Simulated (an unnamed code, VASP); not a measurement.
# What r²SCAN cost for BeMn

The system is a crystal of composition BeMn. A relaxation of cell and atoms at the r²SCAN level (2 atoms, 16×16×16 k mesh) finished in 52 s in the unnamed code, on 1 thread of an Arm Neoverse V1.

Starting cell: 2 atoms, space group Pm-3m, edges of 2.728 Å, angles of 90°, 10.15 Å³ per atom. Relaxation of cell and atoms, run with the unnamed code. Further output: populations. Settings: plane waves to 500 eV with PAW; a 16×16×16 k mesh; spin-polarised. r²SCAN took 52 s on 1 thread of an Arm Neoverse V1. Result: relaxed volume 10.14 Å³/atom, no gap, net moment 2.77 μB.

Starting cell: 2 atoms, space group Pm-3m, edges of 2.664 Å, angles of 90°, 9.45 Å³ per atom. Relaxation of cell and atoms, run with VASP 6.6.1. Further output: populations. Settings: plane waves to 600 eV with PAW (Be, Mn_pv); a 16×16×16 k mesh; spin-polarised; PBEsol with 1 MPI rank on an AMD EPYC 9R14 (Zen 4). Result: relaxed volume 9.62 Å³/atom, no gap, net moment 2.39 μB.

The r²SCAN run was launched with `dft run input.yaml --threads 1 --pin off --max-ram 2560MiB --backend cpu --events-out ev --progress --plain --runs-dir out`.

Each time is the wall time of a single run on a host shared with other jobs, which makes it rough. The times of the unnamed code are those of a development build of December 2026. With spin, its times can include a search for a lower state. Some runs may not have reached the lowest state. The results hold for the settings shown, and need not be converged.
